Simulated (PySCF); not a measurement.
# How long does PBE0 take for C5H7Cl?

C5H7Cl (SMILES ClC1C=CCC1) has 13 atoms, and is taken here as neutral and with spin multiplicity 1. An NMR calculation at the PBE0/pcSseg-1 level (144 basis functions) finished in 24 s in PySCF, on 1 thread of an Arm Neoverse N1. Every run below took under a minute.

Neighbour distances: C–Cl 1.81 Å, C–C 1.32 to 1.54 Å, C–H 1.08 to 1.09 Å. NMR calculations with field gradients, computed with PySCF 2.14.0 (with in-house routines). Settings: pcSseg-1 (144 functions); density fitting. Hardware for each run: 1 thread of an Arm Neoverse N1.

| Method | Mean C shielding (ppm) | Mean H shielding (ppm) | HOMO–LUMO gap (eV) | Wall time | Notes |
| --- | --- | --- | --- | --- | --- |
| HCTH407 | 99.4 | 27.72 | 5.15 | 21 s | continuum solvent, cyclohexane |
| PBE0 | 101.3 | 27.85 | 7.27 | 24 s |  |

No cost ratio is given, since the runs differ in settings.

Each time is the wall time of a single run on a host shared with other jobs, which makes it rough. Results belong to these settings; their convergence is not shown here.
